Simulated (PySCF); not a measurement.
# What PBE and mPW1PW91 cost for C6H8O3

C6H8O3 (SMILES O=COC1CCC2OC12) has 17 atoms, and is taken here as neutral and with spin multiplicity 1. An NMR calculation at the mPW1PW91/6-31G level (97 basis functions) finished in 11 s in PySCF, on 1 thread of an Arm Neoverse V2.

Neighbour distances: C–O 1.19 to 1.44 Å, C–C 1.46 to 1.54 Å, C–H 1.08 to 1.10 Å. NMR calculations, computed with PySCF 2.14.0 (with in-house routines). Settings: density fitting. Hardware for each run: 1 thread of an Arm Neoverse V2.

| Method | Basis | Mean C shielding (ppm) | Mean H shielding (ppm) | HOMO–LUMO gap (eV) | Wall time | Notes |
| --- | --- | --- | --- | --- | --- | --- |
| PBE | pcSseg-1 (193 functions) | 114.0 | 28.13 | 5.33 | 35 s |  |
| mPW1PW91 | 6-31G (97 functions) | 135.4 | 29.34 | 7.81 | 11 s | continuum solvent, dichloromethane; also field gradients |

No cost ratio is given, since the runs differ in settings.

Times are wall-clock times, each measured once on a host shared with other jobs, which makes it rough. Results belong to these settings; their convergence is not shown here.
